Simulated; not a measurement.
The cost of calculations on SiAsH3

SiAsH3 has 5 atoms, and is taken here as neutral and with spin multiplicity 3, which need not be its ground state. A run at the CCSDT(Q)/cc-pVDZ level (60 basis functions) finished in 33 s, on 1 thread of an Arm Neoverse V2.

Neighbour distances: Si–As 2.36 Å, Si–H 1.49 Å. Single points, computed with an electronic-structure code. Settings: unrestricted.

Method    Basis                    Energy (hartree)  Correlation energy (hartree)  Dipole (D)  Wall time  Hardware                                            Notes
PBE       cc-pVDZ (60 functions)   −2526.59900       –                             –           1.6 s      1 thread, Arm Neoverse V2
B97M-V    cc-pVDZ (60 functions)   −2526.59978       –                             –           9.5 s      1 thread, Arm Neoverse V2
r²SCAN    cc-pVDZ (60 functions)   −2527.05627       –                             0.40        5.5 s      1 thread, Arm Neoverse V2                           also forces
HF        cc-pVDZ (60 functions)   −2524.84156       –                             –           0.96 s     1 thread, Arm Neoverse V2
B3LYP     cc-pVDZ (60 functions)   −2527.15867       –                             –           2.5 s      1 thread, Arm Neoverse V2
BHLYP     cc-pVDZ (60 functions)   −2527.08243       –                             –           2.2 s      1 thread, Arm Neoverse V2
PBE0      cc-pVDZ (60 functions)   −2526.70022       –                             0.33        3.1 s      1 thread, Arm Neoverse V2                           also forces
B2PLYP    cc-pVDZ (60 functions)   −2526.54194       –                             –           2.7 s      1 thread, Arm Neoverse V2                           19 frozen orbitals
MP2       cc-pVDZ (60 functions)   −2525.01176       −0.17025                      –           0.54 s     1 thread, Arm Neoverse V2                           19 frozen orbitals; density fitting
RPA@PBE   cc-pVDZ (60 functions)   −2525.16775       −0.35410                      –           2.3 s      1 thread, Arm Neoverse V2                           19 frozen orbitals
CCSD(T)   cc-pVDZ (60 functions)   −2525.05741       −0.21586                      –           7.0 s      1 thread, Arm Neoverse V2                           19 frozen orbitals; also forces
CCSD(T)   cc-pVTZ (119 functions)  −2525.19546       −0.26544                      –           7.0 s      1 × NVIDIA H100 + 2 threads, AMD EPYC 7R13 (Zen 3)  19 frozen orbitals; also forces
CCSDT(Q)  cc-pVDZ (60 functions)   −2525.05869       −0.21713                      –           33 s       1 thread, Arm Neoverse V2                           19 frozen orbitals

No ratio to PBE/cc-pVDZ is drawn for the higher levels, because of different hardware or settings or searches for a lower state. CCSDT(Q)/cc-pVDZ lies 1.28 millihartree below CCSD(T)/cc-pVDZ.

The CCSDT(Q)/cc-pVDZ run was launched with:
    dft run in.yaml --threads 1 --pin off --events-out ev --progress --plain --max-ram 2393MiB

Each time is the wall time of a single run on a host shared with other jobs, which makes it rough. Other jobs may have used the GPU too. The program was a development build of December 2026, and later builds may differ in speed. Unless noted, its times include a search for a lower state from other starts. Results belong to these settings; their convergence is not shown here.
